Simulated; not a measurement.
# The cost of calculations on AlHOI

AlHOI has 4 atoms, and is taken here as neutral and with spin multiplicity 2. A run at the CCSD(T)/def2-TZVPP level (137 basis functions) took 43 s, on 2 threads of an Arm Neoverse V2. Every run below took under a minute.

Neighbour distances: Al–I 2.45 Å, Al–O 1.72 Å, Al–H 1.57 Å. Single points, run with an electronic-structure code. Settings: def2-TZVPP (137 functions); unrestricted; core potential. Each one ran with 2 threads of an Arm Neoverse V2.

| Method | Energy (hartree) | Correlation energy (hartree) | Wall time | Notes |
| --- | --- | --- | --- | --- |
| PBE-D4 | −615.79460 | – | 10 s |  |
| r²SCAN-D4 | −616.07864 | – | 23 s |  |
| B3LYP-D4 | −616.14693 | – | 8.0 s |  |
| PBE0-D4 | −615.84256 | – | 8.0 s |  |
| ωB97M-V | −615.96766 | – | 29 s |  |
| CCSD(T) | −614.88770 | −0.76166 | 43 s | 10 frozen orbitals |

No ratio to PBE-D4 is drawn for the higher levels, because of different settings or searches for a lower state.

The CCSD(T) run was launched with `dft run in.yaml --threads 2 --pin off --events-out ev --progress --plain --max-ram 4352MiB`.

Times are wall-clock times, each measured once on a shared host, where other jobs can slow it. The times of the program are those of a development build of December 2026. Unless noted, its times include a search for a lower state from other starts. The results hold for the settings shown, and need not be converged.
